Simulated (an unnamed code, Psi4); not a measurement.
# Timings for BSiH7O: PBE, CCSD(T) and more

BSiH7O (SMILES [BH3-][OH+][SiH3]) has 10 atoms, and is taken here as neutral and with spin multiplicity 1. A run at the CCSD(T)/def2-TZVPP level (202 basis functions) took 25 s in the unnamed code, on 4 threads of an Arm Neoverse V1.

Neighbour distances include: Si–O 1.70 Å, B–O 1.65 Å, Si–H 1.47 to 1.49 Å, O–H 0.96 Å. Single points, computed with the unnamed code. Each run used 4 threads of an Arm Neoverse V1.

| Method | Basis | Energy (hartree) | Correlation energy (hartree) | HOMO–LUMO gap (eV) | Dipole (D) | Wall time | Notes |
| --- | --- | --- | --- | --- | --- | --- | --- |
| BLYP-D4 | def2-TZVPP (202 functions) | −393.79741 | – | 5.07 | – | 1.1 s |  |
| revPBE-D4 | def2-TZVPP (202 functions) | −393.74832 | – | 5.11 | – | 1.1 s |  |
| B97M-V | def2-TZVPP (202 functions) | −393.74235 | – | 5.66 | – | 4.8 s |  |
| r²SCAN-D4 | def2-TZVPP (202 functions) | −393.74520 | – | 5.84 | 3.92 | 2.6 s | also forces |
| CAM-B3LYP-D4 | def2-TZVPP (202 functions) | −393.80115 | – | 9.77 | – | 1.8 s |  |
| HSE06-D4 | def2-TZVPP (202 functions) | −393.57318 | – | 6.55 | – | 1.6 s |  |
| PBE0-D4 | def2-TZVPP (202 functions) | −393.58652 | – | 7.34 | – | 1.6 s |  |
| B2PLYP | def2-TZVPP (202 functions) | −393.62857 | – | – | – | 2.4 s | 7 frozen orbitals |
| MP2 | def2-QZVPP (394 functions) | −393.17597 | −0.54516 | – | – | 9.0 s | 7 frozen orbitals |
| RPA@PBE | def2-TZVPP (202 functions) | −393.48091 | −0.90557 | – | – | 2.5 s | 7 frozen orbitals |
| CCSD(T) | def2-TZVPP (202 functions) | −393.18509 | −0.56908 | – | – | 25 s | 7 frozen orbitals |

At the same numerical settings on the same kind of machine, B2PLYP/def2-TZVPP took about 2.0 times as long as BLYP-D4/def2-TZVPP, RPA@PBE/def2-TZVPP about 2.2 times and CCSD(T)/def2-TZVPP about 21 times. No ratio to BLYP-D4/def2-TZVPP is drawn for r²SCAN-D4/def2-TZVPP or MP2/def2-QZVPP, since the runs differ in settings.

Neighbour distances include: Si–O 1.70 Å, B–O 1.65 Å, Si–H 1.47 to 1.49 Å, O–H 0.96 Å. Single points, computed with Psi4 1.11. Settings: density fitting.

| Method | Basis | Energy (hartree) | Correlation energy (hartree) | HOMO–LUMO gap (eV) | Dipole (D) | Notes |
| --- | --- | --- | --- | --- | --- | --- |
| PBE-D4 | def2-TZVPP (202 functions) | −393.54167 | – | 5.04 | 3.87 |  |
| r²SCAN-D4 | def2-TZVPP (202 functions) | −393.74526 | – | 5.84 | 3.91 |  |
| B3LYP-D4 | def2-TZVPP (202 functions) | −393.87842 | – | 6.90 | 3.94 |  |
| MP2 | def2-QZVPP (394 functions) | −393.17570 | −0.54501 | – | – | 7 frozen orbitals; density fitting for correlation |
| CCSD(T) | def2-TZVPP (202 functions) | −393.18548 | −0.56955 | – | – | 7 frozen orbitals; density fitting for correlation |

No ratio to PBE-D4/def2-TZVPP is drawn for the higher levels, since the runs differ in hardware or settings.

The CCSD(T)/def2-TZVPP (unnamed code) run was launched with `dft run in.yaml --threads 4 --pin off --events-out ev --progress --plain --max-ram 10444MiB`.

Each time is the wall time of a single run on a shared host, where other jobs can slow it. The times of the unnamed code are those of a development build of December 2026. Unless noted, its times include a search for a lower state from other starts. Results belong to these settings; their convergence is not shown here.
